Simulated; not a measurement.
# What r²SCAN and CCSD(T) cost for InGaNHF2

InGaNHF2 (SMILES [F][Ga-]1([F])[NH][In+]1) has 6 atoms, and is taken here as neutral and with spin multiplicity 1. A run at the CCSD(T)/def2-SVP level (105 basis functions) took 7.8 s, on 2 threads of an Intel Xeon 6975P-C (Granite Rapids). Every run below took under ten seconds.

Neighbour distances include: In–Ga 3.11 Å, In–N 2.20 Å, Ga–F 1.74 to 1.82 Å, Ga–N 1.78 Å. Single points, computed with an electronic-structure code. Settings: core potential. Hardware for each run: 2 threads of an Intel Xeon 6975P-C (Granite Rapids).

| Method | Basis | Energy (hartree) | Correlation energy (hartree) | HOMO–LUMO gap (eV) | Dipole (D) | Wall time | Notes |
| --- | --- | --- | --- | --- | --- | --- | --- |
| PBE0 | def2-TZVPD (236 functions) | −2369.77953 | – | 5.45 | 2.72 | 6.3 s | also forces |
| MP2 | def2-TZVPP (205 functions) | −2367.82976 | −1.21078 | – | – | 3.9 s | 16 frozen orbitals |
| CCSD(T) | def2-SVP (105 functions) | −2366.89386 | −0.85096 | – | – | 7.8 s | 16 frozen orbitals |

No ratio to PBE0/def2-TZVPD is drawn for MP2/def2-TZVPP or CCSD(T)/def2-SVP, since the runs differ in settings.

Another geometry was used too. Neighbour distances include: In–Ga 3.25 Å, In–N 2.33 Å, Ga–F 1.76 to 1.86 Å, Ga–N 1.81 Å. Single point, computed with an electronic-structure code. Settings: def2-SVP (105 functions); no search from other starts; core potential. r²SCAN-D4 took 1.1 s on 2 threads of an Intel Xeon 6975P-C (Granite Rapids). Result: energy −2369.66168 hartree, HOMO–LUMO gap 4.03 eV.

The CCSD(T)/def2-SVP run was launched with `dft run input.yaml --threads 2 --pin off --max-ram 4350MiB --events-out events.jsonl --progress --plain --runs-dir runs`.

Times are wall-clock times, each measured once on a shared host, where other jobs can slow it. The program was a development build of December 2026, and later builds may differ in speed. Unless noted, its times include a search for a lower state from other starts. Results belong to these settings; their convergence is not shown here.
